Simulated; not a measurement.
# How long does r²SCAN take for C2H7AlCl2O?

C2H7AlCl2O (SMILES C[OH+][Al-]([CH3])([Cl])[Cl]) has 13 atoms, and is taken here as neutral and with spin multiplicity 3, which need not be its ground state. A run at the r²SCAN-D4/def2-SVP level (131 basis functions) needed 3.9 s, on 2 threads of an Intel Xeon 6975P-C (Granite Rapids). Every run below took under ten seconds.

Neighbour distances include: Al–Cl 2.13 to 2.14 Å, Al–O 1.95 Å, Al–C 1.94 Å, C–O 1.44 Å. Single point with forces, computed with an electronic-structure code. Settings: 6-31G* (110 functions); unrestricted. RPBE-D3(BJ)-ATM took 4.3 s on 4 threads of an AMD EPYC 9R45 (Zen 5). Result: energy −1318.29182 hartree, dipole 4.51 D.

Another geometry was used too. Neighbour distances include: Al–Cl 2.06 Å, Al–O 2.00 Å, Al–C 2.00 Å, C–O 1.42 Å. Single point, computed with an electronic-structure code. Settings: def2-SVP (131 functions); unrestricted; no search from other starts. r²SCAN-D4 took 3.9 s on 2 threads of an Intel Xeon 6975P-C (Granite Rapids). Result: energy −1317.75187 hartree.

The r²SCAN-D4/def2-SVP run was launched with `dft run input.yaml --threads 2 --pin off --max-ram 6090MiB --events-out events.jsonl --progress --plain --runs-dir runs`.

Each time is the wall time of a single run on a shared host, where other jobs can slow it. The program was a development build of December 2026, and later builds may differ in speed. Unless noted, its times include a search for a lower state from other starts. The results hold for the settings shown, and need not be converged.
